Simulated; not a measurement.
# SiS2 at 2 levels of theory: results, times and hardware

SiS2 (SMILES [Si]1[S]=[S]1) has 3 atoms, and is taken here as neutral and with spin multiplicity 3, which need not be its ground state. A run at the CCSD(T)/def2-TZVPP level (126 basis functions) finished in 34 s, on 1 thread of an Intel Xeon at 2.5 GHz (Skylake/Cascade Lake).

Neighbour distances: S–S 2.02 Å, Si–S 2.35 Å. Single point, run with an electronic-structure code. Settings: def2-TZVPP (126 functions); unrestricted. CCSD(T) (15 frozen orbitals) took 34 s on 1 thread of an Intel Xeon at 2.5 GHz (Skylake/Cascade Lake). Result: energy −1084.46959 hartree, correlation energy −0.47701 hartree.

Another geometry was used too. Neighbour distances: S–S 2.13 Å, Si–S 2.17 Å. Single point, run with an electronic-structure code. Settings: def2-SVP (54 functions); unrestricted; no search from other starts. r²SCAN-D4 took 2.7 s on 1 thread of an Arm Neoverse V1. Result: energy −1085.39590 hartree.

The CCSD(T)/def2-TZVPP run was launched with `dft run input.yaml --threads 1 --pin off --max-ram 2610MiB --events-out events.jsonl --progress --plain --runs-dir runs`.

Times are wall-clock times, each measured once on a shared host, where other jobs can slow it. The times of the program are those of a development build of December 2026. Unless noted, its times include a search for a lower state from other starts. Results belong to these settings; their convergence is not shown here.
